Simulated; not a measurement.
# MgLa4Ti3O12 at 2 levels of theory: results, times and hardware

The system is a crystal of composition MgLa4Ti3O12. A run at the r²SCAN level (20 atoms, 7×7×7 k mesh) finished in 3.2 min, on 2 threads of an Intel Xeon Platinum 8259CL (Cascade Lake).

Cell: 20 atoms, space group R-3, edges of 9.775 Å, angles of 33.6°, 12.76 Å³ per atom. Single points with forces, stress, populations and field gradients, run with an electronic-structure code. Settings: a 7×7×7 k mesh; no spin polarisation. Each one ran with 2 threads of an Intel Xeon Platinum 8259CL (Cascade Lake).
- PBE (plane waves to 420 eV with PAW): 76 s; no gap, pressure −0.3 GPa, largest force 0.129 eV/Å
- r²SCAN (plane waves to 500 eV with PAW; also fields on a grid): 3.2 min; no gap, pressure −3.4 GPa, largest force 0.271 eV/Å

No ratio is drawn from the two times, since the runs differ in settings.

The r²SCAN run was launched with `dft run input.yaml --threads 2 --pin off --max-ram 5120MiB --backend cpu --events-out ev --progress --plain --runs-dir out`.

Each time is the wall time of a single run on a host shared with other jobs, which makes it rough. The program was a development build of December 2026, and later builds may differ in speed. The results hold for the settings shown, and need not be converged.
